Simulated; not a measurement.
# How long does r²SCAN take for CdIn2Se2S2?

The system is a crystal of composition CdIn2Se2S2. A run at the r²SCAN level (14 atoms, 5×5×5 k mesh) needed 51 s, on 1 thread of an Intel Xeon 6975P-C (Granite Rapids). Every run below took under a minute.

Cell: 14 atoms, space group F-43m, edges of 8.008 Å, angles of 60°, 25.94 Å³ per atom. Single points with forces, stress, populations and field gradients, computed with an electronic-structure code. Settings: a 5×5×5 k mesh; no spin polarisation. Each run used 1 thread of an Intel Xeon 6975P-C (Granite Rapids).

| Method | Basis | Gap (eV) | Pressure (GPa) | Largest force (eV/Å) | Wall time |
| --- | --- | --- | --- | --- | --- |
| PBE | PAW, 420 eV | 0.38 | −0.4 | 0.016 | 30 s |
| r²SCAN | PAW, 500 eV | 0.91 | −2.3 | 0.090 | 51 s |

No cost ratio is given, since the runs differ in settings.

The r²SCAN run was launched with `dft run input.yaml --threads 1 --pin off --max-ram 2560MiB --backend cpu --events-out ev --progress --plain --runs-dir out`.

Times are wall-clock times, each measured once on a shared host, where other jobs can slow it. The times of the program are those of a development build of December 2026. Gaps are read on the k mesh, which can miss the band edges. Results belong to these settings; their convergence is not shown here.
